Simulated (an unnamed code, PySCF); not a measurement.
The cost of calculations on TiOF2

TiOF2 has 4 atoms, and is taken here as neutral and with spin multiplicity 3, which need not be its ground state. A run at the CCSDT(Q)/def2-SVP level (73 basis functions) took 5.9 min in the unnamed code, on one NVIDIA H100 GPU and 2 threads of an AMD EPYC 7R13 (Zen 3).

Neighbour distances: Ti–F 1.77 Å, Ti–O 1.85 Å. Single points, run with the unnamed code. Settings: def2-SVP (73 functions); unrestricted.

Method    Energy (hartree)  Correlation energy (hartree)  Dipole (D)  Wall time  Hardware                                            Notes
PBE       −1123.65913       –                             –           21 s       1 thread, AMD EPYC 7R13 (Zen 3)
r²SCAN    −1124.00021       –                             0.16        15 s       1 thread, AMD EPYC 7R13 (Zen 3)                     also forces
HF        −1121.95668       –                             –           14 s       1 thread, AMD EPYC 7R13 (Zen 3)
B3LYP     −1124.15152       –                             –           6.5 s      1 thread, AMD EPYC 7R13 (Zen 3)
PBE0      −1123.66347       –                             0.18        7.0 s      1 thread, AMD EPYC 7R13 (Zen 3)                     also forces
r²SCANh   −1123.96881       –                             –           18 s       1 thread, AMD EPYC 7R13 (Zen 3)
B2PLYP    −1123.67328       –                             –           15 s       1 thread, AMD EPYC 7R13 (Zen 3)                     12 frozen orbitals
RPA@PBE   −1122.82134       −0.98075                      –           23 s       1 thread, AMD EPYC 7R13 (Zen 3)                     12 frozen orbitals
CCSD(T)   −1122.58474       −0.62806                      –           4.4 min    1 thread, AMD EPYC 7R13 (Zen 3)                     12 frozen orbitals; also forces
CCSDT(Q)  −1122.58893       −0.63225                      –           5.9 min    1 × NVIDIA H100 + 2 threads, AMD EPYC 7R13 (Zen 3)  12 frozen orbitals

No ratio to PBE is drawn for the higher levels, because of different hardware or settings or searches for a lower state. CCSDT(Q) lies 4.19 millihartree below CCSD(T).

Another geometry was used too. Neighbour distances: Ti–F 1.72 Å, Ti–O 1.60 Å. Single points, run with PySCF 2.14.0. Settings: cc-pVDZ (85 functions); unrestricted.

Method  Energy (hartree)  Dipole (D)  Hardware                         Notes
PBE     −1123.98716       0.89        1 thread, AMD EPYC 9R45 (Zen 5)
r²SCAN  −1124.32554       1.29        1 thread, AMD EPYC 9R45 (Zen 5)
PBE0    −1123.98190       1.80        1 thread, AMD EPYC 9R45 (Zen 5)
B2PLYP  −1124.05138       –           1 thread, Arm Neoverse V2        8 frozen orbitals

The CCSDT(Q)/def2-SVP run was launched with:
    dft run in.yaml --threads 2 --pin off --events-out ev --progress --plain --max-ram 24576MiB --backend cuda --devices 0, --max-vram 18GiB

Times are wall-clock times, each measured once on a host shared with other jobs, which makes it rough. Other jobs may have used the GPU too. The times of the unnamed code are those of a development build of December 2026. Unless noted, its times include a search for a lower state from other starts. The results hold for the settings shown, and need not be converged.
